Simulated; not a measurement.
# Timings for MoH4O4F2: PBE0, CCSD(T) and more

MoH4O4F2 has 11 atoms, and is taken here as neutral and with spin multiplicity 1. A run at the CCSD(T)/def2-SVP level (135 basis functions) needed 29 s, on 2 threads of an AMD EPYC 9R45 (Zen 5). Every run below took under a minute.

Neighbour distances: Mo–F 2.00 to 2.61 Å, Mo–O 1.65 to 1.87 Å, F–H 0.95 Å, O–H 0.96 to 0.97 Å. Single points, run with an electronic-structure code. Settings: core potential. Hardware for each run: 2 threads of an AMD EPYC 9R45 (Zen 5).
- PBE0 (def2-SVPD, 204 functions; also forces): 4.2 s; energy −570.50249 hartree, HOMO–LUMO gap 6.20 eV, dipole 2.70 D
- MP2 (def2-TZVPP, 298 functions; 6 frozen orbitals): 5.4 s; energy −570.63466 hartree, correlation energy −2.12199 hartree
- CCSD(T) (def2-SVP, 135 functions; 6 frozen orbitals): 29 s; energy −569.46087 hartree, correlation energy −1.62487 hartree

No ratio to PBE0/def2-SVPD is drawn for MP2/def2-TZVPP or CCSD(T)/def2-SVP, since the runs differ in settings.

The CCSD(T)/def2-SVP run was launched with `dft run input.yaml --threads 2 --pin off --max-ram 6090MiB --events-out events.jsonl --progress --plain --runs-dir runs`.

Each time is the wall time of a single run on a shared host, where other jobs can slow it. The times of the program are those of a development build of December 2026. Unless noted, its times include a search for a lower state from other starts. Results belong to these settings; their convergence is not shown here.
